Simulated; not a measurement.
# VN3H6: results and run times by method

VN3H6 has 10 atoms, and is taken here with a charge of −1 and with spin multiplicity 4, which need not be its ground state. A run at the PBE0-D4/def2-TZVPD level (213 basis functions) finished in 8.5 s, on 4 threads of an Intel Xeon 6975P-C (Granite Rapids). Every run below took under a minute.

Neighbour distances: V–N 1.85 to 1.86 Å, N–H 1.03 Å. Single points, run with an electronic-structure code. Settings: def2-TZVPD (213 functions); unrestricted; no search from other starts. Each one ran with 4 threads of an Intel Xeon 6975P-C (Granite Rapids).

| Method | Energy (hartree) | Wall time | Notes |
| --- | --- | --- | --- |
| PBE-D4 | −1111.57473 | 7.5 s | started from an earlier run |
| r²SCAN-D4 | −1111.86703 | 11 s | started from an earlier run |
| PBE0-D4 | −1111.58178 | 8.5 s |  |

No ratio to PBE-D4 is drawn for r²SCAN-D4 or PBE0-D4, because of different settings or a start from an earlier run. The highest filled level lies above zero in at least one run, where the extra charge is then held only by the finite basis.

The PBE0-D4 run was launched with `dft run in.yaml --threads 4 --pin off --events-out ev --progress --plain --max-ram 8704MiB`.

Times are wall-clock times, each measured once on a host shared with other jobs, which makes it rough. The times of the program are those of a development build of December 2026. Results belong to these settings; their convergence is not shown here.
